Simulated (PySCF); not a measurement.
# What BP86 and PBE0 cost for C4H8SSi2

C4H8SSi2 (SMILES C=CS[SiH2]C#C[SiH3]) has 15 atoms, and is taken here as neutral and with spin multiplicity 1. An NMR calculation at the PBE0/pcSseg-1 level (180 basis functions) needed 56 s in PySCF, on 1 thread of an Arm Neoverse V1. Every run below took under a minute.

Neighbour distances include: Si–S 2.17 Å, C–S 1.75 Å, Si–C 1.85 Å, C–C 1.21 to 1.32 Å. NMR calculation with field gradients and fields on a grid, computed with PySCF 2.14.0 (with in-house routines). Settings: pcSseg-1 (180 functions); density fitting. PBE0 took 56 s on 1 thread of an Arm Neoverse V1. Result: mean C shielding 64.6 ppm, mean H shielding 26.69 ppm, HOMO–LUMO gap 5.65 eV.

Neighbour distances include: Si–S 2.17 Å, C–S 1.75 Å, Si–C 1.85 Å, C–C 1.21 to 1.32 Å. NMR calculation, run with PySCF 2.14.0 (with in-house routines). Settings: pcSseg-1 (180 functions); density fitting. BP86 took 24 s on 1 thread of an Arm Neoverse V2. Result: mean C shielding 62.3 ppm, mean H shielding 26.62 ppm, HOMO–LUMO gap 3.75 eV.

Times are wall-clock times, each measured once on a shared host, where other jobs can slow it. Results belong to these settings; their convergence is not shown here.
